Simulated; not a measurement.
# What PBE and r²SCAN cost for YF3

The system is a crystal of composition YF3. A relaxation of cell and atoms at the r²SCAN level (8 atoms, 6×6×6 k mesh) needed 3.2 min, on 1 thread of an Intel Xeon 6975P-C (Granite Rapids).

Starting cell: 8 atoms, space group R-3c, edges of 5.479 Å, angles of 58.7°, 14.10 Å³ per atom. Relaxations of cell and atoms, run with an electronic-structure code. Settings: a 6×6×6 k mesh; no spin polarisation. Each one ran with 1 thread of an Intel Xeon 6975P-C (Granite Rapids).

| Method | Basis | Relaxed volume (Å³/atom) | Gap (eV) | Wall time |
| --- | --- | --- | --- | --- |
| PBE | PAW, 420 eV | 20.98 | 7.20 | 67 s |
| r²SCAN | PAW, 500 eV | 20.59 | 7.99 | 3.2 min |

No ratio is drawn from the two times, since the runs differ in settings.

The r²SCAN run was launched with `dft run input.yaml --threads 1 --pin off --max-ram 3072MiB --backend cpu --events-out ev --progress --plain --runs-dir out`.

Times are wall-clock times, each measured once on a host shared with other jobs, which makes it rough. The times of the program are those of a development build of December 2026. Gaps are read on the k mesh, which can miss the band edges. The results hold for the settings shown, and need not be converged.
